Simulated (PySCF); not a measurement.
# The cost of calculations on C3H8OSeSi

C3H8OSeSi (SMILES C=C[Se]CO[SiH3]) has 14 atoms, and is taken here as neutral and with spin multiplicity 1. A TDDFT calculation at the PBE0/def2-SVPD level (212 basis functions) finished in 39 s in PySCF, on 1 thread of an Arm Neoverse V1. Every run below took under a minute.

Neighbour distances include: C–Se 1.90 to 2.00 Å, Si–O 1.63 Å, C–O 1.36 Å, C–C 1.32 Å. TDDFT calculation with polarisability and fields on a grid, run with PySCF 2.14.0 (with in-house routines). Settings: def2-SVPD (212 functions); density fitting. PBE0 (6 singlets and 2 triplets) took 39 s on 1 thread of an Arm Neoverse V1. Result: lowest singlet excitation 4.24 eV, HOMO–LUMO gap 5.60 eV.

Neighbour distances include: C–Se 1.90 to 2.00 Å, Si–O 1.63 Å, C–O 1.36 Å, C–C 1.32 Å. TDDFT calculation with polarisability, computed with PySCF 2.14.0 (with in-house routines). Settings: pcSseg-1 (173 functions); density fitting. B97-D (3 singlets and 2 triplets) took 26 s on 1 thread of an Intel Xeon Platinum 8488C (Sapphire Rapids). Result: lowest singlet excitation 3.95 eV, HOMO–LUMO gap 3.84 eV.

Times are wall-clock times, each measured once on a shared host, where other jobs can slow it. The results hold for the settings shown, and need not be converged.
